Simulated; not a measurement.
Timings for C11H13ClHf: LDA, CCSD(T) and more

C11H13ClHf (SMILES [CH3][Hf]12345678([Cl])([CH]9[CH]1[CH]2[CH]3[CH]94)[CH]1[CH]5[CH]6[CH]7[CH]18) has 26 atoms, and is taken here as neutral and with spin multiplicity 1. A run at the CCSD(T)/def2-TZVPP level (621 basis functions) took 1.7 min, on one NVIDIA H100 GPU and 11 threads of an AMD EPYC 7R13 (Zen 3). Every run below took under five minutes.

Neighbour distances: Hf–Cl 2.41 Å, Hf–C 2.26 to 2.54 Å, C–C 1.41 to 1.42 Å, C–H 1.08 to 1.10 Å. Single points, run with an electronic-structure code. Settings: core potential. Hardware for each run: one NVIDIA H100 GPU and 11 threads of an AMD EPYC 7R13 (Zen 3).

Method     Basis                        Energy (hartree)  Correlation energy (hartree)  HOMO–LUMO gap (eV)  Dipole (D)  Wall time  Notes
LDA        def2-TZVPP (621 functions)   −929.98931        –                             3.74                –           2.5 s
revPBE-D4  def2-TZVPP (621 functions)   −935.44539        –                             3.87                –           2.7 s
B97M-V     def2-TZVPP (621 functions)   −935.46164        –                             4.29                –           3.9 s
r²SCAN-D4  def2-TZVPP (621 functions)   −935.28899        –                             4.21                3.23        3.6 s      also forces
HSE06-D4   def2-TZVPP (621 functions)   −934.84570        –                             4.98                –           3.0 s
PBE0-D4    def2-TZVPP (621 functions)   −934.88171        –                             5.74                –           2.6 s
ωB97X-V    def2-TZVPP (621 functions)   −935.33072        –                             9.98                –           4.1 s
PBE-QIDH   def2-TZVPP (621 functions)   −934.64635        –                             –                   –           4.4 s      16 frozen orbitals
MP2        def2-QZVPP (1168 functions)  −933.95272        −2.53761                      –                   –           8.0 s      16 frozen orbitals
RPA@PBE    def2-TZVPP (621 functions)   −934.93860        −3.68087                      –                   –           5.0 s      16 frozen orbitals
CCSD(T)    def2-TZVPP (621 functions)   −933.90372        −2.51942                      –                   –           1.7 min    16 frozen orbitals

No ratio to LDA/def2-TZVPP is drawn for the higher levels, because of different settings or a GPU on a shared host.

The CCSD(T)/def2-TZVPP run was launched with:
    dft run in.yaml --threads 11 --pin off --events-out ev --progress --plain --max-ram 110592MiB --backend cuda --devices 0, --max-vram 75GiB

Times are wall-clock times, each measured once on a host shared with other jobs, which makes it rough. The program was a development build of December 2026, and later builds may differ in speed. Unless noted, its times include a search for a lower state from other starts. Results belong to these settings; their convergence is not shown here.
